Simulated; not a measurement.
# What PBE and r²SCAN cost for Zn4Se5

Zn4Se5 has 9 atoms, and is taken here with a charge of −1 and with spin multiplicity 2. A run at the r²SCAN-D4/def2-SVP level (284 basis functions) finished in 39 s, on 4 threads of an Arm Neoverse V2, building on an earlier run.

Neighbour distances: Se–Se 2.41 Å, Zn–Se 2.29 to 2.66 Å, Zn–Zn 2.42 to 2.74 Å. Single points, run with an electronic-structure code. Settings: def2-SVP (284 functions); unrestricted; no search from other starts; started from an earlier run. Hardware for each run: 4 threads of an Arm Neoverse V2.
- PBE-D4 (also forces): 21 s; energy −19120.42134 hartree
- r²SCAN-D4: 39 s; energy −19123.23705 hartree

No cost ratio is given, since the runs differ in settings.

The r²SCAN-D4 run was launched with `dft run in.yaml --threads 4 --pin off --events-out ev --progress --plain --max-ram 6963MiB`.

Times are wall-clock times, each measured once on a shared host, where other jobs can slow it. The times of the program are those of a development build of December 2026. The results hold for the settings shown, and need not be converged.
